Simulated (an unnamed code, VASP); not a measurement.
# Timings for Ir11: PBE, r²SCAN and more

The system is a slab of composition Ir11.

Starting cell: 11 atoms, edges of 3.840, 2.715 and 29.576 Å, angles of 90°. Relaxations of the atoms, computed with VASP 6.6.1. Further output: fields on a grid. Settings: plane waves to 520 eV with PAW (Ir); a 10×12×1 k mesh; no spin polarisation. Each run used 1 MPI rank on an Intel Xeon Platinum 8488C (Sapphire Rapids).

| Method | Gap (eV) | Wall time |
| --- | --- | --- |
| LDA | none | 2.8 h |
| PBE | none | 2.6 h |

No ratio is drawn from the two times, since the runs differ in settings.

Another structure of this composition: 11 atoms, edges of 3.844, 2.718 and 29.591 Å, angles of 90°. Single point with forces, computed with the unnamed code. Settings: plane waves to 500 eV with PAW; a 9×12×1 k mesh; no spin polarisation; r²SCAN. Result: no gap, largest force 1.799 eV/Å.

The forces show that the atoms are well away from equilibrium.

The r²SCAN run was launched with `dft run input.yaml --threads 4 --pin off --max-ram 10240MiB --backend cpu --events-out ev --progress --plain --runs-dir out`.

Times are wall-clock times, each measured once on a host shared with other jobs, which makes it rough. Results belong to these settings; their convergence is not shown here.
